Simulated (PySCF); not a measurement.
# C6H9BFS: results and run times by method

C6H9BFS (SMILES C[B-](C)(F)c1cccs1) has 18 atoms, and is taken here with a charge of −1 and with spin multiplicity 1. An NMR calculation at the PBE0/pcSseg-1 level (205 basis functions) needed 29 s in PySCF, on 1 thread of an Arm Neoverse V2.

Neighbour distances include: C–S 1.73 to 1.74 Å, B–F 1.46 Å, C–C 1.37 to 1.43 Å, B–C 1.64 Å. NMR calculation, run with PySCF 2.14.0 (with in-house routines). Settings: pcSseg-1 (205 functions); density fitting. PBE0 took 29 s on 1 thread of an Arm Neoverse V2. Result: mean C shielding 84.7 ppm, mean H shielding 29.31 ppm, HOMO–LUMO gap 5.93 eV.

The geometry is the same as above. Single point, run with PySCF 2.14.0 (with in-house routines). Settings: ma-def2-SVP (211 functions); density fitting; continuum solvent, dichloromethane. ωB97X-D3(BJ) took 17 s on 1 thread of an Arm Neoverse V2. Result: energy −756.92817 hartree, HOMO–LUMO gap 9.51 eV.

Times are wall-clock times, each measured once on a shared host, where other jobs can slow it. Results belong to these settings; their convergence is not shown here.
